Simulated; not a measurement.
# BSiH2OF at 9 levels of theory: results, times and hardware

BSiH2OF has 6 atoms, and is taken here with a charge of +1 and with spin multiplicity 2. A run at the CCSD(T)/def2-TZVPP level (163 basis functions) needed 3.0 min, on 2 threads of an Arm Neoverse N1. Every run below took under five minutes.

Neighbour distances include: Si–O 1.75 Å, B–Si 1.89 Å, B–F 1.31 Å, B–O 1.34 Å. Single points, computed with an electronic-structure code. Settings: unrestricted. Each run used 2 threads of an Arm Neoverse N1.

| Method | Basis | Energy (hartree) | Correlation energy (hartree) | Wall time | Notes |
| --- | --- | --- | --- | --- | --- |
| PBE-D4 | def2-TZVPP (163 functions) | −490.06857 | – | 5.5 s |  |
| r²SCAN-D4 | def2-TZVPP (163 functions) | −490.30853 | – | 10 s |  |
| B3LYP-D4 | def2-TZVPP (163 functions) | −490.45163 | – | 6.5 s |  |
| PBE0-D4 | def2-TZVPP (163 functions) | −490.09175 | – | 6.5 s |  |
| ωB97M-V | def2-TZVPP (163 functions) | −490.34474 | – | 19 s |  |
| B2PLYP | def2-TZVPP (163 functions) | −490.18052 | – | 12 s | 8 frozen orbitals |
| MP2 | def2-QZVPP (301 functions) | −489.65815 | −0.71606 | 40 s | 8 frozen orbitals |
| RPA@HF | def2-TZVPP (163 functions) | −489.69710 | −0.77374 | 5.5 s | 8 frozen orbitals; density fitting |
| CCSD(T) | def2-TZVPP (163 functions) | −489.62888 | −0.70527 | 3.0 min | 8 frozen orbitals |

No ratio to PBE-D4/def2-TZVPP is drawn for the higher levels, because of different settings or searches for a lower state.

The CCSD(T)/def2-TZVPP run was launched with `dft run in.yaml --threads 2 --pin off --events-out ev --progress --plain --max-ram 4352MiB`.

Each time is the wall time of a single run on a shared host, where other jobs can slow it. The times of the program are those of a development build of December 2026. Unless noted, its times include a search for a lower state from other starts. The results hold for the settings shown, and need not be converged.
